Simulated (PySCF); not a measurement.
How long does CAM-B3LYP take for TmB3H14O?

TmB3H14O has 19 atoms, and is taken here with a charge of −1 and with spin multiplicity 1. A run at the CAM-B3LYP level (157 basis functions) needed 12 s in PySCF, on 4 threads of an Arm Neoverse V1, building on an earlier run. Every run below took under a minute.

Neighbour distances include: Tm–O 2.56 Å, Tm–B 2.62 to 2.69 Å, Tm–H 2.46 to 2.75 Å, O–H 0.97 Å. Single points with forces, computed with PySCF 2.14.0. Settings: Tm lcecp-0-SVP with ECP59, B def2-SVP, H def2-SVP, O def2-SVP (157 functions); density fitting; 13 f electrons in the core, outside the multiplicity; started from an earlier run. Each run used 4 threads of an Arm Neoverse V1.

Method     Energy (hartree)  HOMO–LUMO gap (eV)  Wall time
HF         −189.11591        12.97               4.0 s
CAM-B3LYP  −190.55446        9.82                12 s

No ratio is drawn from the two times, because of a start from an earlier run.

The CAM-B3LYP run was launched with:
    OMP_NUM_THREADS=4 python run.py

Each time is the wall time of a single run on a shared host, where other jobs can slow it. The results hold for the settings shown, and need not be converged.
